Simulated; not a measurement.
# ZrICl3: results and run times by method

ZrICl3 has 5 atoms, and is taken here with a charge of −1 and with spin multiplicity 2. A run at the PBE0/def2-TZVPD level (237 basis functions) needed 10 s, on 2 threads of an Intel Xeon 6975P-C (Granite Rapids). Every run below took under a minute.

Neighbour distances: Zr–I 2.69 Å, Zr–Cl 2.32 Å. Single point, computed with an electronic-structure code. Settings: def2-TZVPD (237 functions); unrestricted; no search from other starts; core potential. PBE0 took 10 s on 2 threads of an Intel Xeon 6975P-C (Granite Rapids). Result: energy −1725.32212 hartree.

Another geometry was used too. Neighbour distances: Zr–I 2.68 Å, Zr–Cl 2.31 Å. Single point, computed with an electronic-structure code. Settings: def2-TZVP (201 functions); unrestricted; core potential. revPBE-D4 took 41 s on 4 threads of an AMD EPYC 9R45 (Zen 5). Result: energy −1725.59939 hartree.

The PBE0/def2-TZVPD run was launched with `dft run input.yaml --threads 2 --pin off --max-ram 5220MiB --events-out events.jsonl --progress --plain --runs-dir runs`.

Each time is the wall time of a single run on a host shared with other jobs, which makes it rough. The program was a development build of December 2026, and later builds may differ in speed. Unless noted, its times include a search for a lower state from other starts. Results belong to these settings; their convergence is not shown here.
